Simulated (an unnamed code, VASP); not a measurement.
# BaAuO2 at 2 levels of theory: results, times and hardware

The system is a crystal of composition BaAuO2. A relaxation of cell and atoms at the r²SCAN+rVV10 level (8 atoms, 6×6×6 k mesh) needed 1.7 min in the unnamed code, on 4 threads of an Arm Neoverse N1.

Starting cell: 8 atoms, space group I4_1/amd, edges of 5.984 Å, angles of 126.4°, 126.4° and 79.3°, 16.79 Å³ per atom. Relaxation of cell and atoms, computed with the unnamed code. Settings: plane waves to 500 eV with PAW; a 6×6×6 k mesh; no spin polarisation. r²SCAN+rVV10 took 1.7 min on 4 threads of an Arm Neoverse N1. Result: relaxed volume 16.96 Å³/atom, no gap.

The cell is the same as at the start above. Single point with forces and stress, computed with VASP 6.6.1. Settings: plane waves to 600 eV with PAW (Au, Ba_sv, O); a 6×6×6 k mesh; no spin polarisation; PBEsol with 1 MPI rank on an Intel Xeon. Result: no gap, pressure 1.7 GPa, largest force 0.098 eV/Å.

The r²SCAN+rVV10 run was launched with `dft run input.yaml --threads 4 --pin off --max-ram 4608MiB --backend cpu --events-out ev --progress --plain --runs-dir out`.

Times are wall-clock times, each measured once on a shared host, where other jobs can slow it. The unnamed code was a development build of December 2026, and later builds may differ in speed. The results hold for the settings shown, and need not be converged.
